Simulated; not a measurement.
# Timings for C7H14O2P2Pt: PBE, MP2 and more

C7H14O2P2Pt has 26 atoms, and is taken here as neutral and with spin multiplicity 1. A run at the MP2/def2-SVP level (264 basis functions) finished in 18 s, on 6 threads of an Intel Xeon at 2.5 GHz, building on an earlier run. Every run below took under a minute.

Neighbour distances include: Pt–P 2.46 Å, Pt–C 1.92 Å, C–P 1.85 to 1.87 Å, C–O 1.17 Å. Single points, run with an electronic-structure code. Settings: no search from other starts; core potential; started from an earlier run. Each run used 6 threads of an Intel Xeon at 2.5 GHz.
- BLYP-D4 (def2-TZVP, 477 functions): 16 s; energy −1227.87279 hartree, HOMO–LUMO gap 3.35 eV
- PBE-D4 (def2-TZVP, 477 functions; also forces): 23 s; energy −1227.23749 hartree, HOMO–LUMO gap 3.38 eV, dipole 7.32 D
- r²SCAN-D4 (def2-TZVP, 477 functions): 29 s; energy −1227.77429 hartree, HOMO–LUMO gap 3.70 eV
- B3LYP-D4 (def2-TZVP, 477 functions): 35 s; energy −1228.11662 hartree, HOMO–LUMO gap 4.79 eV
- PBE0-D4 (def2-TZVP, 477 functions): 40 s; energy −1227.25301 hartree, HOMO–LUMO gap 5.18 eV
- MP2 (def2-SVP, 264 functions; 19 frozen orbitals): 18 s; energy −1224.39983 hartree, correlation energy −2.05187 hartree

No ratio to PBE-D4/def2-TZVP is drawn for the higher levels, since the runs differ in settings.

The MP2/def2-SVP run was launched with `dft run in.yaml --threads 6 --pin off --events-out ev --progress --plain --max-ram 7833MiB`.

Times are wall-clock times, each measured once on a shared host, where other jobs can slow it. The program was a development build of December 2026, and later builds may differ in speed. The results hold for the settings shown, and need not be converged.
